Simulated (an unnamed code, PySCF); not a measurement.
# The cost of calculations on CH4BCl

CH4BCl has 7 atoms, and is taken here as neutral and with spin multiplicity 1. A run at the CCSD(T)/def2-TZVPP level (160 basis functions) took 21 s in the unnamed code, on 2 threads of an Arm Neoverse V1. Every run below took under a minute.

Neighbour distances: B–Cl 1.68 Å, B–C 1.38 Å, C–H 1.08 Å, H–H 0.75 Å. No bond of normal length joins CH2BCl and H2, which come within 2.93 Å. The geometry need not be a minimum. Single points, run with the unnamed code. Each one ran with 2 threads of an Arm Neoverse V1.

| Method | Basis | Energy (hartree) | Correlation energy (hartree) | HOMO–LUMO gap (eV) | Wall time | Notes |
| --- | --- | --- | --- | --- | --- | --- |
| LDA | def2-TZVPP (160 functions) | −523.36780 | – | – | 0.85 s |  |
| PBE-D4 | def2-TZVPP (160 functions) | −525.25812 | – | – | 1.5 s |  |
| B97M-V | def2-TZVPP (160 functions) | −525.44174 | – | – | 6.0 s |  |
| r²SCAN-D4 | def2-TZVPP (160 functions) | −525.47138 | – | – | 2.9 s |  |
| HF | STO-3G (23 functions) | −518.57584 | – | – | 0.10 s |  |
| B3LYP-D4 | def2-TZVPP (160 functions) | −525.57992 | – | – | 2.4 s |  |
| PBE0-D4 | def2-TZVPP (160 functions) | −525.30519 | – | 5.37 | 2.1 s |  |
| ωB97M-V | def2-TZVPP (160 functions) | −525.47957 | – | – | 6.5 s |  |
| PBE-QIDH | def2-TZVPP (160 functions) | −525.20690 | – | – | 2.9 s | 7 frozen orbitals |
| MP2 | def2-QZVPP (304 functions) | −524.88850 | −0.51166 | – | 12 s | 7 frozen orbitals |
| RPA@PBE | def2-TZVPP (160 functions) | −525.14936 | −0.81925 | – | 3.5 s | 7 frozen orbitals |
| CCSD(T) | def2-TZVPP (160 functions) | −524.89652 | −0.53578 | – | 21 s | 7 frozen orbitals |

With matching settings and hardware, PBE-QIDH/def2-TZVPP took about 1.9 times as long as PBE-D4/def2-TZVPP, RPA@PBE/def2-TZVPP about 2.3 times and CCSD(T)/def2-TZVPP about 14 times. No ratio to PBE-D4/def2-TZVPP is drawn for MP2/def2-QZVPP, since the runs differ in settings.

Another geometry was used too. Neighbour distances: B–Cl 1.69 Å, B–C 1.57 Å, C–H 1.09 Å, B–H 1.17 Å. NMR calculations with field gradients, run with PySCF 2.14.0 (with in-house routines). Settings: pcSseg-1 (78 functions); density fitting. Each run used 1 thread of an Arm Neoverse V2.

| Method | Mean C shielding (ppm) | Mean H shielding (ppm) | HOMO–LUMO gap (eV) | Notes |
| --- | --- | --- | --- | --- |
| B97-D | 164.1 | 29.30 | 5.14 |  |
| PBE0 | 168.4 | 29.11 | 7.30 | also fields on a grid |

The CCSD(T)/def2-TZVPP run was launched with `dft run in.yaml --threads 2 --pin off --events-out ev --progress --plain --max-ram 4352MiB`.

Times are wall-clock times, each measured once on a host shared with other jobs, which makes it rough. The unnamed code was a development build of December 2026, and later builds may differ in speed. Unless noted, its times include a search for a lower state from other starts. The results hold for the settings shown, and need not be converged.
